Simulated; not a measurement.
# Mg5Ta5N5O5: results and run times by method

The system is an interface cell of composition Mg5Ta5N5O5. A relaxation of the atoms and part of the cell at the r²SCAN level (20 atoms, 12×12×2 k mesh) needed 30 min, on 2 threads of an Arm Neoverse V1.

Starting cell: 20 atoms, edges of 2.973, 2.973 and 30.266 Å, angles of 60.6°, 60.6° and 90°. Relaxation of the atoms and part of the cell, computed with an electronic-structure code. Further output: populations and fields on a grid. Settings: plane waves to 500 eV with PAW; a 12×12×2 k mesh; no spin polarisation. r²SCAN took 30 min on 2 threads of an Arm Neoverse V1. Result: no gap.

Another structure of this composition, at the start: 20 atoms, edges of 3.094, 3.094 and 30.499 Å, angles of 59.5°, 59.5° and 90°. Relaxation of the atoms and part of the cell, computed with an electronic-structure code. Further output: populations and fields on a grid. Settings: plane waves to 420 eV with PAW; an 11×11×2 k mesh; no spin polarisation. PBEsol took 7.1 min on 2 threads of an Intel Xeon Platinum 8259CL (Cascade Lake). Result: no gap.

The r²SCAN run was launched with `dft run input.yaml --threads 2 --pin off --max-ram 5120MiB --backend cpu --events-out ev --progress --plain --runs-dir out`.

Times are wall-clock times, each measured once on a host shared with other jobs, which makes it rough. The program was a development build of December 2026, and later builds may differ in speed. The results hold for the settings shown, and need not be converged.
